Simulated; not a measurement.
# How long does r²SCAN take for CF2SiTe?

CF2SiTe (SMILES FC#[Te]#[Si]F) has 5 atoms, and is taken here as neutral and with spin multiplicity 1. A run at the r²SCAN-D4/def2-SVP level (86 basis functions) finished in 3.6 s, on 1 thread of an Arm Neoverse V2. Every run below took under ten seconds.

Neighbour distances: Si–Te 2.55 Å, C–Te 2.05 Å, Si–F 1.65 Å, C–F 1.36 Å. Single points, computed with an electronic-structure code. Each run used 1 thread of an Arm Neoverse V2.

| Method | Basis | Energy (hartree) | HOMO–LUMO gap (eV) | Wall time | Notes |
| --- | --- | --- | --- | --- | --- |
| r²SCAN-D4 | def2-SVP (86 functions) | −794.91067 | 1.45 | 3.6 s | no search from other starts; core potential |
| HF | STO-3G (51 functions) | −7066.11789 | – | 0.86 s |  |

No ratio is drawn from the two times, since the runs differ in settings.

The r²SCAN-D4/def2-SVP run was launched with `dft run input.yaml --threads 1 --pin off --max-ram 2610MiB --events-out events.jsonl --progress --plain --runs-dir runs`.

Each time is the wall time of a single run on a host shared with other jobs, which makes it rough. The program was a development build of December 2026, and later builds may differ in speed. Unless noted, its times include a search for a lower state from other starts. The results hold for the settings shown, and need not be converged.
